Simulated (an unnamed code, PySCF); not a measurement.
# Timings for C3H6F: r²SCAN and more

C3H6F (SMILES [CH2+]CCF) has 10 atoms, and is taken here with a charge of +1 and with spin multiplicity 1.

Neighbour distances: C–F 1.36 Å, C–C 1.39 to 1.52 Å, C–H 1.08 to 1.12 Å. Single points, computed with the unnamed code. Each one ran with 2 threads of an Arm Neoverse V2.
- r²SCAN-D4 (def2-SVP, 86 functions; no search from other starts): 1.1 s; energy −217.10191 hartree
- HF (STO-3G, 26 functions): 0.08 s; energy −213.41500 hartree

No ratio is drawn from the two times, since the runs differ in settings.

Another geometry was used too. Neighbour distances: C–F 1.36 Å, C–C 1.41 to 1.53 Å, C–H 1.08 to 1.15 Å. NMR calculation, computed with PySCF 2.14.0 (with in-house routines). Settings: pcSseg-1 (98 functions); density fitting; PBE0. Result: mean C shielding 19.1 ppm, mean H shielding 23.24 ppm, HOMO–LUMO gap 4.83 eV.

The r²SCAN-D4/def2-SVP run was launched with `dft run input.yaml --threads 2 --pin off --max-ram 4350MiB --events-out events.jsonl --progress --plain --runs-dir runs`.

Each time is the wall time of a single run on a shared host, where other jobs can slow it. The unnamed code was a development build of December 2026, and later builds may differ in speed. Unless noted, its times include a search for a lower state from other starts. Results belong to these settings; their convergence is not shown here.
